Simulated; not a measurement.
What LDA and CCSD(T) cost for C3H9ClO3Ti

C3H9ClO3Ti (SMILES C[O][Ti]([Cl])([O]C)[O]C) has 17 atoms, and is taken here as neutral and with spin multiplicity 1. A run at the CCSD(T)/def2-TZVPP level (418 basis functions) needed 64 s, on one NVIDIA H100 GPU and 4 threads of an AMD EPYC 7R13 (Zen 3). Every run below took under five minutes.

Neighbour distances: Ti–Cl 2.24 Å, Ti–O 1.77 Å, C–O 1.39 Å, C–H 1.09 to 1.10 Å. Single points, computed with an electronic-structure code. Hardware for each run: one NVIDIA H100 GPU and 4 threads of an AMD EPYC 7R13 (Zen 3).

Method     Basis                       Energy (hartree)  Correlation energy (hartree)  HOMO–LUMO gap (eV)  Dipole (D)  Wall time  Notes
LDA        def2-TZVPP (418 functions)  −1649.21764       –                             4.40                –           6.5 s
revPBE-D4  def2-TZVPP (418 functions)  −1655.20918       –                             4.48                –           5.0 s
B97M-V     def2-TZVPP (418 functions)  −1655.05958       –                             4.94                –           6.0 s
r²SCAN-D4  def2-TZVPP (418 functions)  −1655.22685       –                             4.87                4.09        4.8 s      also forces
HSE06-D4   def2-TZVPP (418 functions)  −1654.68378       –                             6.05                –           6.5 s
PBE0-D4    def2-TZVPP (418 functions)  −1654.71765       –                             6.83                –           5.5 s
ωB97X-V    def2-TZVPP (418 functions)  −1655.14050       –                             11.42               –           9.0 s
PBE-QIDH   def2-TZVPP (418 functions)  −1654.46094       –                             –                   –           6.0 s      16 frozen orbitals
MP2        def2-QZVPP (775 functions)  −1653.74773       −2.00721                      –                   –           9.5 s      16 frozen orbitals
RPA@PBE    def2-TZVPP (418 functions)  −1654.49840       −2.95873                      –                   –           7.0 s      16 frozen orbitals
CCSD(T)    def2-TZVPP (418 functions)  −1653.69256       −1.99627                      –                   –           64 s       16 frozen orbitals

No ratio to LDA/def2-TZVPP is drawn for the higher levels, because of different settings or a GPU on a shared host.

The CCSD(T)/def2-TZVPP run was launched with:
    dft run in.yaml --threads 4 --pin off --events-out ev --progress --plain --max-ram 66560MiB --backend cuda --devices 0, --max-vram 37GiB

Each time is the wall time of a single run on a host shared with other jobs, which makes it rough. Other jobs may have used the GPU too. The program was a development build of December 2026, and later builds may differ in speed. Unless noted, its times include a search for a lower state from other starts. Results belong to these settings; their convergence is not shown here.
